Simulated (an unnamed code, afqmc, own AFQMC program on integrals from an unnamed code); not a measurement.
The cost of calculations on BeS

BeS has 2 atoms, and is taken here with a charge of +1 and with spin multiplicity 4, which need not be its ground state. A run at the CCSDT(Q)/cc-pVTZ level (64 basis functions) finished in 91 s in the unnamed code, on 1 thread of an Intel Xeon at 2.5 GHz.

Neighbour distances: Be–S 1.84 Å. Single points, computed with the unnamed code.

Method          Basis                       Energy (hartree)  Correlation energy (hartree)  Wall time  Hardware                                       Notes
PBE             cc-pVTZ (64 functions)      −412.29116        –                             4.0 s      1 thread, Intel Xeon at 2.5 GHz                unrestricted
r²SCAN          cc-pVTZ (64 functions)      −412.46104        –                             6.5 s      1 thread, Intel Xeon at 2.5 GHz                unrestricted
HF              cc-pVTZ (64 functions)      −411.82253        –                             2.5 s      1 thread, Intel Xeon at 2.5 GHz                unrestricted
B3LYP           cc-pVTZ (64 functions)      −412.52117        –                             3.7 s      1 thread, Intel Xeon at 2.5 GHz                unrestricted
PBE0            cc-pVTZ (64 functions)      −412.33437        –                             4.4 s      1 thread, Intel Xeon at 2.5 GHz                unrestricted
ωB97M-V         cc-pVTZ (64 functions)      −412.46805        –                             9.0 s      1 thread, Intel Xeon at 2.5 GHz                unrestricted
B2PLYP          cc-pVTZ (64 functions)      −412.35913        –                             4.6 s      1 thread, Intel Xeon at 2.5 GHz                6 frozen orbitals; unrestricted
MP2             def2-TZVP (56 functions)    −411.92967        −0.11653                      1.3 s      1 thread, Intel Xeon at 2.5 GHz                6 frozen orbitals; unrestricted; no search from other starts
RPA@PBE         cc-pVTZ (64 functions)      −412.07773        −0.26744                      4.0 s      1 thread, Intel Xeon at 2.5 GHz                6 frozen orbitals; unrestricted
SC-NEVPT2(5,8)  def2-SVPD (39 functions)    −411.76561        –                             8.0 s      1 thread, Intel Xeon at 2.5 GHz                restricted open-shell
CCSD(T)         cc-pVTZ (64 functions)      −411.97466        −0.15211                      12 s       1 thread, Intel Xeon at 2.5 GHz                6 frozen orbitals; unrestricted
CCSD(T)         def2-QZVPP (106 functions)  −411.98971        −0.16239                      4.9 s      1 thread, Intel Xeon 6975P-C (Granite Rapids)  6 frozen orbitals; unrestricted
CCSDT(Q)        cc-pVTZ (64 functions)      −411.97582        −0.15327                      91 s       1 thread, Intel Xeon at 2.5 GHz                6 frozen orbitals; unrestricted
CCSDTQ          6-31G (22 functions)        −411.79637        −0.03500                      7.0 s      1 thread, Intel Xeon 6975P-C (Granite Rapids)  6 frozen orbitals; unrestricted
full CI         cc-pVDZ (32 functions)      −411.92330        –                             1.7 min    1 thread, Intel Xeon 6975P-C (Granite Rapids)  6 frozen orbitals; restricted open-shell

No ratio to PBE/cc-pVTZ is drawn for the higher levels, because of different hardware or settings or searches for a lower state. CCSDT(Q)/cc-pVTZ lies 1.16 millihartree below CCSD(T)/cc-pVTZ. A busy host probably lengthened several of these runs.

The geometry is the same as above. Single point, run with afqmc (an in-house AFQMC program). Settings: cc-pVDZ (32 functions); unrestricted; 7 correlated electrons; integrals made beforehand. AFQMC/HF (phaseless, with the HF trial state; statistical error 0.93 millihartree) result: energy −411.92225 hartree.

The CCSDT(Q)/cc-pVTZ run was launched with:
    dft run in.yaml --threads 1 --pin off --events-out ev --progress --plain --max-ram 2393MiB

Times are wall-clock times, each measured once on a host shared with other jobs, which makes it rough. The unnamed code was a development build of December 2026, and later builds may differ in speed. Unless noted, its times include a search for a lower state from other starts. The results hold for the settings shown, and need not be converged.
